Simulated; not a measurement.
# The cost of calculations on CH5SSi

CH5SSi (SMILES C[SiH]S) has 8 atoms, and is taken here as neutral and with spin multiplicity 2. A run at the CCSD(T)/def2-SVP level (75 basis functions) took 4.2 s, on 1 thread of an AMD EPYC 9R45 (Zen 5). Every run below took under five minutes.

Neighbour distances include: Si–S 2.19 Å, Si–C 1.91 Å, S–H 1.37 Å, Si–H 1.51 Å. Single points, computed with an electronic-structure code. Settings: unrestricted. Each one ran with 1 thread of an AMD EPYC 9R45 (Zen 5).
- PBE0 (def2-TZVPD, 171 functions; also forces): 5.4 s; energy −728.51229 hartree, dipole 1.74 D
- MP2 (def2-TZVPP, 185 functions; 11 frozen orbitals): 2.9 s; energy −727.74131 hartree, correlation energy −0.46210 hartree
- CCSD(T) (def2-SVP, 75 functions; 11 frozen orbitals): 4.2 s; energy −727.41329 hartree, correlation energy −0.42051 hartree

No ratio to PBE0/def2-TZVPD is drawn for MP2/def2-TZVPP or CCSD(T)/def2-SVP, since the runs differ in settings.

Another geometry was used too. Neighbour distances include: Si–S 2.17 Å, Si–C 1.90 Å, S–H 1.33 Å, Si–H 1.46 Å. Single point, computed with an electronic-structure code. Settings: def2-SVP (75 functions); unrestricted; no search from other starts. r²SCAN-D4 took 1.5 s on 1 thread of an AMD EPYC 9R45 (Zen 5). Result: energy −728.46180 hartree.

Neighbour distances at the start include: Si–S 2.17 Å, Si–C 1.90 Å, S–H 1.36 Å, Si–H 1.51 Å. Geometry optimisations, computed with an electronic-structure code. Settings: def2-TZVP (135 functions); unrestricted.
- PBE-D4: 46 s on 1 thread of an Arm Neoverse V2; energy −728.44853 hartree, dipole 1.69 D
- HF: 63 s on 1 thread of an Arm Neoverse N1; energy −727.28035 hartree, dipole 1.82 D

No cost ratio is given, since the runs differ in hardware.

The CCSD(T)/def2-SVP run was launched with `dft run input.yaml --threads 1 --pin off --max-ram 2610MiB --events-out events.jsonl --progress --plain --runs-dir runs`.

Each time is the wall time of a single run on a shared host, where other jobs can slow it. The program was a development build of December 2026, and later builds may differ in speed. Unless noted, its times include a search for a lower state from other starts. The results hold for the settings shown, and need not be converged.
